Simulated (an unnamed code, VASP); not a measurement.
# How long does r²SCAN take for GaSe?

The system is a crystal of composition GaSe. A run at the r²SCAN level (4 atoms, 6×6×2 shifted k mesh) needed 3.6 min in VASP, with 1 MPI rank on an Intel Xeon Platinum 8488C (Sapphire Rapids).

Starting cell: 2 atoms, space group R-3m, edges of 5.714 Å, angles of 34.3°, 26.47 Å³ per atom. Relaxation of cell and atoms, computed with the unnamed code. Settings: plane waves to 420 eV with PAW; a 6×6×6 k mesh; no spin polarisation; PBE. Result: relaxed volume 21.37 Å³/atom, no gap.

Another cell: 4 atoms, space group R-3m, edges of 3.697, 3.697 and 8.559 Å, angles of 77.5°, 102.5° and 120°, 24.52 Å³ per atom. Single point with forces and stress, run with VASP 6.6.1. Settings: plane waves to 520 eV with PAW (Ga_d, Se); a 6×6×2 shifted k mesh; no spin polarisation. r²SCAN took 3.6 min with 1 MPI rank on an Intel Xeon Platinum 8488C (Sapphire Rapids). Result: no gap, pressure −5.0 GPa, largest force 2.017 eV/Å.

The forces show that the atoms are well away from equilibrium. The time of r²SCAN includes a first step with PBE, which took 36 s.

Each step of the r²SCAN run was launched with `mpirun -np 1 vasp_std > vasp.out`.

Times are wall-clock times, each measured once on a host shared with other jobs, which makes it rough. The unnamed code was a development build of December 2026. Results belong to these settings; their convergence is not shown here.
